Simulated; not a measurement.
# C2H8AlGa at 2 levels of theory: results, times and hardware

C2H8AlGa (SMILES C[CH2][GaH][AlH2]) has 12 atoms, and is taken here as neutral and with spin multiplicity 1. A run at the r²SCAN-D4/def2-SVP level (118 basis functions) needed 1.9 s, on 2 threads of an Intel Xeon Platinum 8375C (Ice Lake). Every run below took under ten seconds.

Neighbour distances include: Ga–Al 2.56 Å, Ga–C 2.11 Å, C–C 1.52 Å, Ga–H 1.68 Å. Single points, computed with an electronic-structure code. Each run used 2 threads of an Intel Xeon Platinum 8375C (Ice Lake).

| Method | Basis | Energy (hartree) | HOMO–LUMO gap (eV) | Wall time | Notes |
| --- | --- | --- | --- | --- | --- |
| r²SCAN-D4 | def2-SVP (118 functions) | −2247.78985 | 3.47 | 1.9 s | no search from other starts |
| HF | STO-3G (45 functions) | −2219.31121 | – | 2.0 s |  |

No ratio is drawn from the two times, since the runs differ in settings.

The r²SCAN-D4/def2-SVP run was launched with `dft run input.yaml --threads 2 --pin off --max-ram 4350MiB --events-out events.jsonl --progress --plain --runs-dir runs`.

Times are wall-clock times, each measured once on a shared host, where other jobs can slow it. The times of the program are those of a development build of December 2026. Unless noted, its times include a search for a lower state from other starts. The results hold for the settings shown, and need not be converged.
